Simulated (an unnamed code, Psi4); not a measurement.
# CH5NSSi: results and run times by method

CH5NSSi (SMILES CS[Si]N) has 9 atoms, and is taken here as neutral and with spin multiplicity 1. A run at the CCSD(T)/def2-TZVPP level (216 basis functions) took 48 s in the unnamed code, on 4 threads of an Arm Neoverse V1.

Neighbour distances include: Si–S 2.14 Å, C–S 1.81 Å, Si–N 1.71 Å, N–H 1.01 Å. Single points, run with the unnamed code. Each run used 4 threads of an Arm Neoverse V1.

| Method | Basis | Energy (hartree) | Correlation energy (hartree) | HOMO–LUMO gap (eV) | Dipole (D) | Wall time | Notes |
| --- | --- | --- | --- | --- | --- | --- | --- |
| BLYP-D4 | def2-TZVPP (216 functions) | −783.62296 | – | 3.57 | – | 1.4 s |  |
| revPBE-D4 | def2-TZVPP (216 functions) | −783.51086 | – | 3.57 | – | 1.5 s |  |
| B97M-V | def2-TZVPP (216 functions) | −783.46475 | – | 3.95 | – | 7.0 s |  |
| r²SCAN-D4 | def2-TZVPP (216 functions) | −783.53905 | – | 3.83 | 0.69 | 3.8 s | also forces |
| HSE06-D4 | def2-TZVPP (216 functions) | −783.26141 | – | 4.59 | – | 2.4 s |  |
| PBE0-D4 | def2-TZVPP (216 functions) | −783.28088 | – | 5.36 | – | 2.1 s |  |
| ωB97X-V | def2-TZVPP (216 functions) | −783.50887 | – | 9.60 | – | 6.0 s |  |
| PBE-QIDH | def2-TZVPP (216 functions) | −783.08720 | – | – | – | 3.9 s | 12 frozen orbitals |
| MP2 | def2-QZVPP (404 functions) | −782.53248 | −0.72129 | – | – | 13 s | 12 frozen orbitals |
| RPA@PBE | def2-TZVPP (216 functions) | −782.86633 | −1.12846 | – | – | 3.9 s | 12 frozen orbitals |
| CCSD(T) | def2-TZVPP (216 functions) | −782.53290 | −0.74643 | – | – | 48 s | 12 frozen orbitals |

On like hardware and at like settings, PBE-QIDH/def2-TZVPP took about 2.7 times as long as BLYP-D4/def2-TZVPP, RPA@PBE/def2-TZVPP about 2.7 times and CCSD(T)/def2-TZVPP about 33 times. No ratio to BLYP-D4/def2-TZVPP is drawn for r²SCAN-D4/def2-TZVPP or MP2/def2-QZVPP, since the runs differ in settings.

Neighbour distances include: Si–S 2.14 Å, C–S 1.81 Å, Si–N 1.71 Å, N–H 1.01 Å. Single points, run with Psi4 1.11. Settings: density fitting. Each run used 2 threads of an Intel Xeon 6975P-C (Granite Rapids).

| Method | Basis | Energy (hartree) | Correlation energy (hartree) | HOMO–LUMO gap (eV) | Dipole (D) | Notes |
| --- | --- | --- | --- | --- | --- | --- |
| PBE-D4 | def2-TZVPP (216 functions) | −783.21540 | – | 3.55 | 0.72 |  |
| r²SCAN-D4 | def2-TZVPP (216 functions) | −783.53915 | – | 3.83 | 0.69 |  |
| B3LYP-D4 | def2-TZVPP (216 functions) | −783.70336 | – | 5.01 | 0.69 |  |
| MP2 | def2-QZVPP (404 functions) | −782.53211 | −0.72104 | – | – | 12 frozen orbitals; density fitting for correlation |
| CCSD(T) | def2-TZVPP (216 functions) | −782.53356 | −0.74718 | – | – | 12 frozen orbitals; density fitting for correlation |

No ratio to PBE-D4/def2-TZVPP is drawn for the higher levels, since the runs differ in settings.

The CCSD(T)/def2-TZVPP (unnamed code) run was launched with `dft run in.yaml --threads 4 --pin off --events-out ev --progress --plain --max-ram 10444MiB`.

Each time is the wall time of a single run on a host shared with other jobs, which makes it rough. The times of the unnamed code are those of a development build of December 2026. Unless noted, its times include a search for a lower state from other starts. The results hold for the settings shown, and need not be converged.
